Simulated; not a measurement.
# What PBE and HSE06 cost for LiGaSe2

The system is a crystal of composition LiGaSe2. A run at the HSE06 level (4 atoms, 6×6×4 k mesh) needed 67 s, on 2 threads of an Arm Neoverse V1. Every run below took under five minutes.

Cell: 4 atoms, space group P4/mmm, edges of 3.770, 3.770 and 5.278 Å, angles of 90°, 18.75 Å³ per atom. Single points with forces and stress, computed with an electronic-structure code. Settings: no spin polarisation. Each one ran with 2 threads of an Arm Neoverse V1.

| Method | Basis | k mesh | Gap (eV) | Pressure (GPa) | Wall time | Notes |
| --- | --- | --- | --- | --- | --- | --- |
| PBE | PAW, 420 eV | 8×8×6 | none | 1.6 | 6.2 s | also bands on a path |
| r²SCAN | PAW, 500 eV | 8×8×6 | none | −0.1 | 12 s | also bands on a path |
| HSE06 | PAW, 420 eV | 6×6×4 | none | −0.5 | 67 s |  |

No ratio to PBE is drawn for r²SCAN or HSE06, since the runs differ in settings.

Starting cell: 4 atoms, space group P4/mmm, edges of 3.818, 3.818 and 5.289 Å, angles of 90°, 19.28 Å³ per atom. Relaxation of cell and atoms, run with an electronic-structure code. Further output: fields on a grid. Settings: plane waves to 500 eV with PAW; a 6×6×4 k mesh; no spin polarisation. r²SCAN took 24 s on 2 threads of an Arm Neoverse V1. Result: relaxed volume 18.75 Å³/atom, no gap.

The HSE06 run was launched with `dft run input.yaml --threads 2 --pin off --max-ram 2211MiB --backend cpu --events-out ev --progress --plain --runs-dir out`.

Each time is the wall time of a single run on a host shared with other jobs, which makes it rough. The program was a development build of December 2026, and later builds may differ in speed. The results hold for the settings shown, and need not be converged.
